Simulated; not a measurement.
# The cost of calculations on CHBClSi

CHBClSi (SMILES [Si-]#CBCl) has 5 atoms, and is taken here with a charge of −1 and with spin multiplicity 3, which need not be its ground state. A run at the PBE0/def2-TZVPD level (172 basis functions) finished in 63 s, on 1 thread of an Intel Xeon at 2.5 GHz (Skylake/Cascade Lake).

Neighbour distances: B–Cl 1.87 Å, Si–C 1.67 Å, B–C 1.46 Å, B–H 1.21 Å. Single point, computed with an electronic-structure code. Settings: def2-TZVPD (172 functions); unrestricted. PBE0 took 63 s on 1 thread of an Intel Xeon at 2.5 GHz (Skylake/Cascade Lake). Result: energy −812.88620 hartree.

Another geometry was used too. Neighbour distances: B–Cl 2.09 Å, Si–C 1.72 Å, B–C 1.40 Å, B–H 1.19 Å. Single point, run with an electronic-structure code. Settings: def2-SVPD (99 functions); unrestricted; no search from other starts. r²SCAN-D4 took 16 s on 1 thread of an Intel Xeon at 2.5 GHz (Skylake/Cascade Lake). Result: energy −812.82795 hartree.

The PBE0/def2-TZVPD run was launched with `dft run input.yaml --threads 1 --pin off --max-ram 2610MiB --events-out events.jsonl --progress --plain --runs-dir runs`.

Times are wall-clock times, each measured once on a shared host, where other jobs can slow it. The program was a development build of December 2026, and later builds may differ in speed. Unless noted, its times include a search for a lower state from other starts. The results hold for the settings shown, and need not be converged.
